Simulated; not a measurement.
# The cost of calculations on CH3BrFGaSe

CH3BrFGaSe (SMILES F[CH2][Ga]([SeH])[Br]) has 8 atoms, and is taken here as neutral and with spin multiplicity 1. A run at the CCSD(T)/def2-SVP level (139 basis functions) needed 25 s, on 4 threads of an Arm Neoverse V2. Every run below took under a minute.

Neighbour distances include: Ga–Br 2.29 Å, Ga–Se 2.31 Å, Ga–C 1.99 Å, C–F 1.39 Å. Single points, computed with an electronic-structure code. Each one ran with 4 threads of an Arm Neoverse V2.

| Method | Basis | Energy (hartree) | Correlation energy (hartree) | HOMO–LUMO gap (eV) | Dipole (D) | Wall time | Notes |
| --- | --- | --- | --- | --- | --- | --- | --- |
| LDA | def2-TZVPP (248 functions) | −7029.46151 | – | 4.26 | – | 1.6 s |  |
| revPBE-D4 | def2-TZVPP (248 functions) | −7039.88107 | – | 4.44 | – | 2.6 s |  |
| B97M-V | def2-TZVPP (248 functions) | −7039.16146 | – | 4.80 | – | 14 s |  |
| r²SCAN-D4 | def2-TZVPP (248 functions) | −7040.37287 | – | 4.86 | 1.39 | 6.0 s | also forces |
| HSE06-D4 | def2-TZVPP (248 functions) | −7039.50169 | – | 5.48 | – | 5.5 s |  |
| PBE0-D4 | def2-TZVPP (248 functions) | −7039.50104 | – | 6.24 | – | 5.5 s |  |
| r²SCAN0-D4 | def2-TZVPP (248 functions) | −7040.32102 | – | 6.54 | – | 8.0 s |  |
| PBE-QIDH | def2-TZVPP (248 functions) | −7038.51401 | – | – | – | 8.5 s | 29 frozen orbitals |
| MP2 | def2-TZVPP (248 functions) | −7035.90269 | −1.18386 | – | – | 5.5 s | 29 frozen orbitals |
| RPA@PBE | def2-TZVPP (248 functions) | −7036.42876 | −1.79806 | – | – | 7.0 s | 29 frozen orbitals |
| CCSD(T) | def2-SVP (139 functions) | −7034.71755 | −1.03189 | – | – | 25 s | 29 frozen orbitals |

At the same numerical settings on the same kind of machine, PBE-QIDH/def2-TZVPP took about 5.3 times as long as LDA/def2-TZVPP, MP2/def2-TZVPP about 3.4 times and RPA@PBE/def2-TZVPP about 4.4 times. No ratio to LDA/def2-TZVPP is drawn for r²SCAN-D4/def2-TZVPP or CCSD(T)/def2-SVP, since the runs differ in settings.

The CCSD(T)/def2-SVP run was launched with `dft run in.yaml --threads 4 --pin off --events-out ev --progress --plain --max-ram 10444MiB`.

Times are wall-clock times, each measured once on a shared host, where other jobs can slow it. The program was a development build of December 2026, and later builds may differ in speed. Unless noted, its times include a search for a lower state from other starts. The results hold for the settings shown, and need not be converged.
